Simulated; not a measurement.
# The cost of calculations on CH7BOSSi

CH7BOSSi (SMILES BO[SiH2]SC) has 12 atoms, and is taken here as neutral and with spin multiplicity 1. A run at the CCSD(T)/def2-TZVPP level (275 basis functions) took 5.4 min, on 4 threads of an Arm Neoverse N1. Every run below took under ten minutes.

Neighbour distances include: Si–S 2.11 Å, Si–O 1.66 Å, C–S 1.82 Å, B–O 1.35 Å. Single points, run with an electronic-structure code. Hardware for each run: 4 threads of an Arm Neoverse N1.

| Method | Basis | Energy (hartree) | Correlation energy (hartree) | HOMO–LUMO gap (eV) | Dipole (D) | Wall time | Notes |
| --- | --- | --- | --- | --- | --- | --- | --- |
| PBE-D4 | def2-TZVPP (275 functions) | −829.74823 | – | 4.36 | 1.45 | 4.7 s | also forces |
| r²SCAN-D4 | def2-TZVPP (275 functions) | −830.11905 | – | 4.99 | 1.50 | 9.5 s | also forces |
| PBE0-D4 | def2-TZVPP (275 functions) | −829.82761 | – | 6.55 | – | 6.0 s |  |
| ωB97M-V | def2-TZVPP (275 functions) | −830.14359 | – | 10.61 | 1.45 | 21 s | also forces |
| ωB97X-V | def2-TZVPP (275 functions) | −830.10551 | – | 11.04 | – | 14 s |  |
| B2PLYP | def2-TZVPP (275 functions) | −829.89074 | – | – | – | 11 s | 13 frozen orbitals |
| MP2 | def2-QZVPP (521 functions) | −829.04586 | −0.87281 | – | – | 47 s | 13 frozen orbitals |
| CCSD(T) | def2-TZVPP (275 functions) | −829.04609 | −0.90083 | – | – | 5.4 min | 13 frozen orbitals |

With matching settings and hardware, r²SCAN-D4/def2-TZVPP took about 2.0 times as long as PBE-D4/def2-TZVPP, and ωB97M-V/def2-TZVPP about 4.4 times. No ratio to PBE-D4/def2-TZVPP is drawn for the other higher levels, since the runs differ in settings.

The CCSD(T)/def2-TZVPP run was launched with `dft run in.yaml --threads 4 --pin off --events-out ev --progress --plain --max-ram 10444MiB`.

Times are wall-clock times, each measured once on a host shared with other jobs, which makes it rough. The times of the program are those of a development build of December 2026. Unless noted, its times include a search for a lower state from other starts. Results belong to these settings; their convergence is not shown here.
